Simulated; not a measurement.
# The cost of calculations on C5H9Al

C5H9Al (SMILES C#C[CH2][AlH][CH2]C) has 15 atoms, and is taken here as neutral and with spin multiplicity 1. A run at the r²SCAN-D4/def2-SVP level (133 basis functions) took 3.0 s, on 2 threads of an Arm Neoverse V1. Every run below took under ten seconds.

Neighbour distances: Al–C 2.00 to 2.01 Å, C–C 1.20 to 1.54 Å, Al–H 1.55 Å, C–H 1.05 to 1.10 Å. Single points, computed with an electronic-structure code. Each run used 2 threads of an Arm Neoverse V1.
- r²SCAN-D4 (def2-SVP, 133 functions; no search from other starts): 3.0 s; energy −437.92088 hartree, HOMO–LUMO gap 4.19 eV
- HF (STO-3G, 43 functions): 0.24 s; energy −431.21593 hartree

No ratio is drawn from the two times, since the runs differ in settings.

The r²SCAN-D4/def2-SVP run was launched with `dft run input.yaml --threads 2 --pin off --max-ram 5220MiB --events-out events.jsonl --progress --plain --runs-dir runs`.

Times are wall-clock times, each measured once on a host shared with other jobs, which makes it rough. The program was a development build of December 2026, and later builds may differ in speed. Unless noted, its times include a search for a lower state from other starts. The results hold for the settings shown, and need not be converged.
